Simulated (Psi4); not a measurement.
# What M06-L and CCSD cost for B2H4F

B2H4F has 7 atoms, and is taken here as neutral and with spin multiplicity 2. A run at the CCSD/aug-cc-pVDZ level (105 basis functions) needed 2.9 min in Psi4, on 1 thread of an Intel Xeon Platinum 8259CL (Cascade Lake). Every run below took under five minutes.

Neighbour distances: B–F 1.48 Å, B–B 1.68 Å, B–H 1.19 to 1.24 Å. Single points, computed with Psi4 1.11. Settings: unrestricted.

| Method | Basis | Energy (hartree) | Correlation energy (hartree) | Dipole (D) | Wall time | Hardware | Notes |
| --- | --- | --- | --- | --- | --- | --- | --- |
| M06-L | aug-cc-pVDZ (105 functions) | −151.84853 | – | 1.95 | 56 s | 1 thread, Intel Xeon 6975P-C (Granite Rapids) |  |
| HF | 3-21G (35 functions) | −150.19585 | – | 3.16 | 3.6 s | 1 thread, Intel Xeon Platinum 8259CL (Cascade Lake) | also forces |
| B3LYP | aug-cc-pVDZ (105 functions) | −151.87415 | – | 2.17 | 43 s | 1 thread, Intel Xeon 6975P-C (Granite Rapids) | also forces |
| HSE06 | aug-cc-pVDZ (105 functions) | −151.70008 | – | 2.23 | 2.5 min | 1 thread, Intel Xeon Platinum 8259CL (Cascade Lake) | also forces |
| PBE0 | aug-cc-pVDZ (105 functions) | −151.68533 | – | 2.22 | 33 s | 1 thread, Intel Xeon 6975P-C (Granite Rapids) |  |
| DSD-PBEP86 | aug-cc-pVDZ (105 functions) | −151.56174 | – | – | 47 s | 1 thread, Intel Xeon Platinum 8488C (Sapphire Rapids) | 3 frozen orbitals; density fitting for correlation |
| MP3 | aug-cc-pVDZ (105 functions) | −151.45404 | −0.41641 | – | 34 s | 1 thread, Intel Xeon Platinum 8488C (Sapphire Rapids) | 3 frozen orbitals |
| CCSD | aug-cc-pVDZ (105 functions) | −151.46692 | −0.42929 | – | 2.9 min | 1 thread, Intel Xeon Platinum 8259CL (Cascade Lake) | 3 frozen orbitals |

No ratio to M06-L/aug-cc-pVDZ is drawn for the higher levels, since the runs differ in hardware or settings.

The CCSD/aug-cc-pVDZ run was launched with `psi4 -n 1 input.dat output.dat`.

Each time is the wall time of a single run on a host shared with other jobs, which makes it rough. The results hold for the settings shown, and need not be converged.
